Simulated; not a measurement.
# How long does CCSD(T) take for AlSiPH2F?

AlSiPH2F has 6 atoms, and is taken here with a charge of +1 and with spin multiplicity 1. A run at the CCSD(T)/def2-TZVP level (154 basis functions) needed 61 s, on 1 thread of an AMD EPYC (Zen 3). Every run below took under five minutes.

Neighbour distances include: Si–P 2.18 Å, Al–P 2.47 Å, Al–Si 2.42 Å, Al–F 1.64 Å. Single points, computed with an electronic-structure code. Each one ran with 1 thread of an AMD EPYC (Zen 3).

| Method | Basis | Energy (hartree) | HOMO–LUMO gap (eV) | Wall time | Notes |
| --- | --- | --- | --- | --- | --- |
| r²SCAN-D4 | def2-SVP (78 functions) | −973.60244 | 3.48 | 4.2 s | no search from other starts |
| HF | STO-3G (34 functions) | −960.51632 | – | 0.55 s |  |

No ratio is drawn from the two times, since the runs differ in settings.

Another geometry was used too. Neighbour distances include: Si–P 2.12 Å, Al–P 2.27 Å, Al–Si 2.36 Å, Al–F 1.63 Å. Single point, run with an electronic-structure code. Settings: def2-TZVP (154 functions). CCSD(T) (16 frozen orbitals) took 61 s on 1 thread of an AMD EPYC (Zen 3). Result: energy −972.65904 hartree, correlation energy −0.61018 hartree.

The CCSD(T)/def2-TZVP run was launched with `dft run input.yaml --threads 1 --pin off --max-ram 2610MiB --events-out events.jsonl --progress --plain --runs-dir runs`.

Times are wall-clock times, each measured once on a host shared with other jobs, which makes it rough. The times of the program are those of a development build of December 2026. Unless noted, its times include a search for a lower state from other starts. Results belong to these settings; their convergence is not shown here.
